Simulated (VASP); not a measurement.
The cost of calculations on Ga2SnSe4

The system is a crystal of composition Ga2SnSe4. A run at the r²SCAN level (7 atoms, 8×8×8 k mesh) finished in 35 min in VASP, with 1 MPI rank on an Intel Xeon.

Cell: 7 atoms, space group I4/m, edges of 6.430 Å, angles of 104°, 104° and 121°, 28.33 Å³ per atom. Single points with forces and stress, computed with VASP 6.6.1. Settings: an 8×8×8 k mesh; no spin polarisation. Hardware for each run: 1 MPI rank on an Intel Xeon.

Method  Basis                         Gap (eV)  Pressure (GPa)  Largest force (eV/Å)  Wall time
PBE     PAW (Ga_d, Se, Sn_d), 500 eV  0.40      0.1             0.017                 9.4 min
r²SCAN  PAW (Ga_d, Se, Sn_d), 550 eV  0.60      −1.7            0.309                 35 min

No cost ratio is given, since the runs differ in settings. The time of r²SCAN includes a first step with PBE, which took 9.2 min.

Each step of the r²SCAN run was launched with:
    mpirun -np 1 vasp_std > vasp.out

Each time is the wall time of a single run on a host shared with other jobs, which makes it rough. Gaps are read on the k mesh, which can miss the band edges. The results hold for the settings shown, and need not be converged.
